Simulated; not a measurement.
# B2As: results and run times by method

B2As has 3 atoms, and is taken here as neutral and with spin multiplicity 2. A run at the CCSD(T)/def2-TZVPP level (110 basis functions) took 6.0 s, on 4 threads of an Arm Neoverse V1, building on an earlier run. Every run below took under ten seconds.

Neighbour distances: B–As 1.84 to 2.13 Å, B–B 1.54 Å. Single points, run with an electronic-structure code. Settings: unrestricted; started from an earlier run. Each one ran with 4 threads of an Arm Neoverse V1.

| Method | Basis | Energy (hartree) | Correlation energy (hartree) | Dipole (D) | Wall time | Notes |
| --- | --- | --- | --- | --- | --- | --- |
| LDA | def2-TZVP (110 functions) | −2281.58096 | – | – | 0.55 s | no search from other starts |
| PBE-D4 | def2-TZVP (110 functions) | −2285.01414 | – | – | 1.1 s | no search from other starts |
| r²SCAN-D4 | def2-TZVP (110 functions) | −2285.38268 | – | – | 4.8 s | no search from other starts |
| HF | def2-TZVP (110 functions) | −2283.42128 | – | – | 1.4 s | no search from other starts |
| B3LYP-D4 | def2-TZVP (110 functions) | −2285.46987 | – | – | 1.3 s | no search from other starts |
| PBE0-D4 | def2-TZVP (110 functions) | −2285.07909 | – | 0.92 | 3.4 s | also forces |
| ωB97M-V | def2-TZVP (110 functions) | −2285.27118 | – | – | 5.5 s | no search from other starts |
| PBE-QIDH | def2-TZVP (110 functions) | −2284.73718 | – | – | 2.6 s | 11 frozen orbitals; no search from other starts |
| MP2 | def2-TZVP (110 functions) | −2283.81954 | −0.39823 | – | 0.95 s | 11 frozen orbitals; no search from other starts |
| RPA@PBE | def2-TZVP (110 functions) | −2284.05080 | −0.67059 | – | 1.2 s | 11 frozen orbitals; no search from other starts |
| CCSD(T) | def2-TZVPP (110 functions) | −2283.87025 | −0.44893 | – | 6.0 s | 11 frozen orbitals; no search from other starts |

No ratio to PBE-D4/def2-TZVP is drawn for the higher levels, because of different settings or a start from an earlier run. ⟨S²⟩ of the unrestricted determinant reaches 1.25, against 0.75 for a pure spin state. The T1 diagnostic reaches 0.056, so coupled cluster is less dependable here than usual.

The CCSD(T)/def2-TZVPP run was launched with `dft run in.yaml --threads 4 --pin off --events-out ev --progress --plain --max-ram 3916MiB`.

Each time is the wall time of a single run on a host shared with other jobs, which makes it rough. The program was a development build of December 2026, and later builds may differ in speed. Unless noted, its times include a search for a lower state from other starts. Results belong to these settings; their convergence is not shown here.
